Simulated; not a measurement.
# How long does HSE06 take for LiB15P15?

The system is a supercell of composition LiB15P15 with a charge of −1 per cell. A run at the HSE06 level (31 atoms, 1×1×1 shifted k mesh) finished in 13 s, on 8 threads of an Arm Neoverse V1, building on an earlier run. Every run below took under a minute.

Cell: 31 atoms, edges of 7.878 Å, angles of 109.5°, 12.14 Å³ per atom. Single points with forces, computed with an electronic-structure code. Settings: a 1×1×1 shifted k mesh; no spin polarisation. Hardware for each run: 8 threads of an Arm Neoverse V1.
- PBE (plane waves to 550 eV with PAW (an earlier set)): 2.4 s; gap 1.27 eV, largest force 0.019 eV/Å
- r²SCAN (plane waves to 500 eV with PAW (an earlier set)): 3.5 s; gap 1.39 eV, largest force 0.105 eV/Å
- HSE06 (plane waves to 420 eV with PAW (an earlier set); started from an earlier run; also populations and analysis of states): 13 s; largest force 0.218 eV/Å

No ratio to PBE is drawn for r²SCAN or HSE06, since the runs differ in settings. At one k point in this cell, the results of HSE06 may be off.

The HSE06 run was launched with `dft run input.yaml --threads 8 --pin off --max-ram 19783MiB --backend cpu --events-out ev --progress --plain --runs-dir out`.

Each time is the wall time of a single run on a shared host, where other jobs can slow it. The times of the program are those of a development build of December 2026. Gaps lie between the cell's highest filled and lowest empty level on the k mesh. The 1×1×1 mesh is coarse, and a denser one would cost more. Results belong to these settings; their convergence is not shown here.
